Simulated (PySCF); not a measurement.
# What B97-D and PBE0 cost for C6H6F2O

C6H6F2O (SMILES FC(F)OC1C=CC=C1) has 15 atoms, and is taken here as neutral and with spin multiplicity 1. A TDDFT calculation at the PBE0/def2-SVPD level (237 basis functions) finished in 43 s in PySCF, on 1 thread of an Arm Neoverse V1. Every run below took under a minute.

Neighbour distances: C–F 1.34 to 1.37 Å, C–O 1.34 to 1.43 Å, C–C 1.34 to 1.51 Å, C–H 1.07 to 1.11 Å. TDDFT calculations with polarisability, computed with PySCF 2.14.0 (with in-house routines). Settings: def2-SVPD (237 functions); density fitting. Each one ran with 1 thread of an Arm Neoverse V1.

| Method | Lowest singlet excitation (eV) | HOMO–LUMO gap (eV) | Wall time | Notes |
| --- | --- | --- | --- | --- |
| B97-D | 4.35 | 3.49 | 50 s | 3 singlets and 2 triplets |
| PBE0 | 4.62 | 5.46 | 43 s | 6 singlets and 2 triplets |

No ratio is drawn from the two times, since the runs differ in settings.

Each time is the wall time of a single run on a host shared with other jobs, which makes it rough. Results belong to these settings; their convergence is not shown here.
